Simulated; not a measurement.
# What HF and r²SCAN cost for CH9N2Si

CH9N2Si (SMILES N[SiH2]C[NH3+]) has 13 atoms, and is taken here with a charge of +1 and with spin multiplicity 1. A run at the r²SCAN-D4/def2-SVP level (105 basis functions) needed 1.2 s, on 2 threads of an Intel Xeon Platinum 8488C (Sapphire Rapids). Every run below took under ten seconds.

Neighbour distances include: Si–N 1.75 Å, Si–C 1.95 Å, C–N 1.49 Å, Si–H 1.45 to 1.46 Å. Single points, run with an electronic-structure code. Each one ran with 2 threads of an Intel Xeon Platinum 8488C (Sapphire Rapids).
- r²SCAN-D4 (def2-SVP, 105 functions; no search from other starts): 1.2 s; energy −441.98309 hartree, HOMO–LUMO gap 7.18 eV
- HF (STO-3G, 33 functions): 0.14 s; energy −435.60843 hartree

No cost ratio is given, since the runs differ in settings.

The r²SCAN-D4/def2-SVP run was launched with `dft run input.yaml --threads 2 --pin off --max-ram 4350MiB --events-out events.jsonl --progress --plain --runs-dir runs`.

Times are wall-clock times, each measured once on a shared host, where other jobs can slow it. The times of the program are those of a development build of December 2026. Unless noted, its times include a search for a lower state from other starts. Results belong to these settings; their convergence is not shown here.
